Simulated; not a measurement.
# Timings for Li3: PBE, CCSD(T) and more

Li3 has 3 atoms, and is taken here with a charge of +1 and with spin multiplicity 5, which need not be its ground state. A run at the CCSD(T)/def2-TZVPP level (57 basis functions) took 0.35 s, on 4 threads of an Arm Neoverse V2, building on an earlier run.

No bond of normal length joins Li, Li and Li, which come within 3.39 Å. Single points, computed with an electronic-structure code. Settings: unrestricted; no search from other starts. Each one ran with 4 threads of an Arm Neoverse V2.

| Method | Basis | Energy (hartree) | Correlation energy (hartree) | Wall time | Notes |
| --- | --- | --- | --- | --- | --- |
| PBE | def2-TZVP (42 functions) | −20.29534 | – | 0.25 s | started from an earlier run |
| revPBE | def2-TZVP (42 functions) | −20.36123 | – | 0.25 s | started from an earlier run |
| r²SCAN | def2-TZVP (42 functions) | −20.30248 | – | 0.65 s | started from an earlier run |
| HF | STO-3G (15 functions) | −19.75550 | – | 0.10 s |  |
| LC-ωPBE | def2-TZVP (42 functions) | −20.22092 | – | 0.45 s | started from an earlier run |
| r²SCANh | def2-TZVP (42 functions) | −20.27262 | – | 0.65 s | started from an earlier run |
| ωB97M-V | def2-TZVP (42 functions) | −20.19365 | – | 0.90 s | started from an earlier run |
| PBE-QIDH | def2-TZVP (42 functions) | −20.14245 | – | 0.50 s | no frozen orbitals; started from an earlier run |
| MP2 | def2-TZVP (42 functions) | −20.11814 | −0.06563 | 0.10 s | no frozen orbitals; started from an earlier run |
| CCSD(T) | def2-TZVPP (57 functions) | −20.14435 | −0.08328 | 0.35 s | no frozen orbitals; started from an earlier run |

No ratio to PBE/def2-TZVP is drawn for the higher levels, because of different settings or a start from an earlier run.

The CCSD(T)/def2-TZVPP run was launched with `dft run in.yaml --threads 4 --pin off --events-out ev --progress --plain --max-ram 3916MiB`.

Each time is the wall time of a single run on a host shared with other jobs, which makes it rough. The times of the program are those of a development build of December 2026. The results hold for the settings shown, and need not be converged.
